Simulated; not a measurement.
# The cost of calculations on Ru8Al8

The system is a slab of composition Ru8Al8. A run at the r²SCAN+rVV10 level (16 atoms, 10×8×1 k mesh) needed 10 s, on one NVIDIA H100 GPU and 2 threads of an AMD EPYC 7R13 (Zen 3). Every run below took under five minutes.

Starting cell: 16 atoms, edges of 4.394, 6.214 and 31.933 Å, angles of 90°. Relaxation of the atoms, computed with an electronic-structure code. Further output: fields on a grid. Settings: plane waves to 420 eV with PAW (an earlier set); an 8×6×1 k mesh; no spin polarisation. PBE took 2.1 min on 4 threads of an Intel Xeon 6975P-C (Granite Rapids). Result: no gap.

Another structure of this composition: 16 atoms, edges of 4.300, 6.082 and 31.467 Å, angles of 90°. Single point with forces, computed with an electronic-structure code. Settings: plane waves to 500 eV with PAW (an earlier set); a 10×8×1 k mesh; no spin polarisation. r²SCAN+rVV10 took 10 s on one NVIDIA H100 GPU and 2 threads of an AMD EPYC 7R13 (Zen 3). Result: no gap, largest force 1.628 eV/Å.

The forces show that the atoms are well away from equilibrium.

Each time is the wall time of a single run on a shared host, where other jobs can slow it. Other jobs may have used the GPU too. The times of the program are those of a development build of December 2026. Results belong to these settings; their convergence is not shown here.
